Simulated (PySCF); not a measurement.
# Timings for C6H9NP: M06-2X and M06

C6H9NP (SMILES C#CCP(N)C1[CH-]C1) has 17 atoms, and is taken here with a charge of −1 and with spin multiplicity 1. A run at the M06/ma-def2-SVP level (193 basis functions) finished in 14 s in PySCF, on 1 thread of an Arm Neoverse V1.

Neighbour distances include: P–N 1.71 Å, C–P 1.88 to 1.91 Å, C–C 1.20 to 1.52 Å, N–H 1.01 to 1.04 Å. Single points, run with PySCF 2.14.0 (with in-house routines). Settings: ma-def2-SVP (193 functions); density fitting. Each one ran with 1 thread of an Arm Neoverse V1.

| Method | Energy (hartree) | HOMO–LUMO gap (eV) | Wall time |
| --- | --- | --- | --- |
| M06 | −629.48118 | 1.87 | 14 s |
| M06-2X | −629.56028 | 3.79 | 26 s |

No ratio is drawn from the two times, since the runs differ in settings. The highest filled level lies above zero in at least one run, where the extra charge is then held only by the finite basis.

Each time is the wall time of a single run on a host shared with other jobs, which makes it rough. Results belong to these settings; their convergence is not shown here.
